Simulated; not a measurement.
# C3H7GaS: results and run times by method

C3H7GaS has 12 atoms, and is taken here with a charge of −1 and with spin multiplicity 2. A run at the ωB97M-V/def2-mTZVP level (136 basis functions) needed 35 s, on 4 threads of an Arm Neoverse V2.

Neighbour distances include: Ga–S 2.63 Å, Ga–C 1.99 Å, C–S 1.81 Å, C–C 1.33 to 1.49 Å. Single points with forces, run with an electronic-structure code. Settings: unrestricted. Each one ran with 4 threads of an Arm Neoverse V2.

| Method | Basis | Energy (hartree) | Wall time | Notes |
| --- | --- | --- | --- | --- |
| ωB97M-V | def2-mTZVP (136 functions) | −2457.41384 | 35 s | scalar-relativistic |
| ωB97X | STO-3G (49 functions) | −2412.96630 | 4.8 s |  |

No cost ratio is given, since the runs differ in settings.

The ωB97M-V/def2-mTZVP run was launched with `dft run in.yaml --threads 4 --pin off --events-out ev --progress --plain --max-ram 10444MiB`.

Times are wall-clock times, each measured once on a shared host, where other jobs can slow it. The program was a development build of December 2026, and later builds may differ in speed. Unless noted, its times include a search for a lower state from other starts. The results hold for the settings shown, and need not be converged.
